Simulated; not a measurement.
# Timings for Si49C48: PBEsol and HSE06

The system is a supercell of composition Si49C48 with a charge of +1 per cell. A run at the HSE06 level (97 atoms, 1×1×1 shifted k mesh) took 1.9 min, on one NVIDIA H100 GPU and 2 threads of an AMD EPYC 7R13 (Zen 3). Every run below took under five minutes.

Cell: 97 atoms, edges of 9.234, 10.663 and 10.076 Å, angles of 90°, 10.23 Å³ per atom. Single point with forces, populations and analysis of states, run with an electronic-structure code. Settings: plane waves to 420 eV with PAW; a 1×1×1 shifted k mesh; spin-polarised; symmetry off. HSE06 took 1.9 min on one NVIDIA H100 GPU and 2 threads of an AMD EPYC 7R13 (Zen 3). Result: largest force 0.270 eV/Å.

At one k point in this cell, the results of HSE06 may be off.

Starting cell: 97 atoms, edges of 9.234, 10.663 and 10.076 Å, angles of 90°, 10.23 Å³ per atom. Its atoms' positions may differ from those above. Relaxation of the atoms, computed with an electronic-structure code. Further output: populations. Settings: plane waves to 420 eV with PAW; a 1×1×1 shifted k mesh; spin-polarised; symmetry off. PBEsol took 39 s on one NVIDIA H100 GPU and 2 threads of an AMD EPYC 7R13 (Zen 3). Result: gap 0.11 eV, net moment 0.99 μB.

The HSE06 run was launched with `dft run in.yaml --threads 2 --pin off --max-ram 20900MiB --runs-dir r --events-out ev --progress --plain --backend cuda --devices 0, --max-vram 18GiB`.

Each time is the wall time of a single run on a host shared with other jobs, which makes it rough. Other jobs may have used the GPU too. The times of the program are those of a development build of December 2026. With spin, its times can include a search for a lower state. Gaps lie between the cell's highest filled and lowest empty level on the k mesh. Results belong to these settings; their convergence is not shown here.
